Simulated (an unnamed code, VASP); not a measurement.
# The cost of calculations on Ca2PdS3

The system is a crystal of composition Ca2PdS3. A relaxation of cell and atoms at the r²SCAN+rVV10 level (6 atoms, 8×8×8 k mesh) needed 9.8 min in the unnamed code, on 2 threads of an Intel Xeon at 2.5 GHz (Skylake/Cascade Lake).

Starting cell: 6 atoms, space group Imm2, edges of 7.914 Å, angles of 147.6°, 43.2° and 152.1°, 20.63 Å³ per atom. Relaxation of cell and atoms, computed with the unnamed code. Further output: fields on a grid. Settings: plane waves to 500 eV with PAW; an 8×8×8 k mesh; no spin polarisation. r²SCAN+rVV10 took 9.8 min on 2 threads of an Intel Xeon at 2.5 GHz (Skylake/Cascade Lake). Result: relaxed volume 21.06 Å³/atom, gap 0.21 eV.

The cell is the same as at the start above. Single point with forces, stress and fields on a grid, computed with VASP 6.6.1. Settings: plane waves to 500 eV with PAW (Ca_sv, Pd, S); a 6×6×6 k mesh; no spin polarisation; PBEsol with 1 MPI rank on an Intel Xeon. Result: gap 0.01 eV, pressure 0.1 GPa, largest force 0.013 eV/Å.

The r²SCAN+rVV10 run was launched with `dft run input.yaml --threads 2 --pin off --max-ram 2211MiB --backend cpu --events-out ev --progress --plain --runs-dir out`.

Each time is the wall time of a single run on a shared host, where other jobs can slow it. The times of the unnamed code are those of a development build of December 2026. Gaps are read on the k mesh, which can miss the band edges. The results hold for the settings shown, and need not be converged.
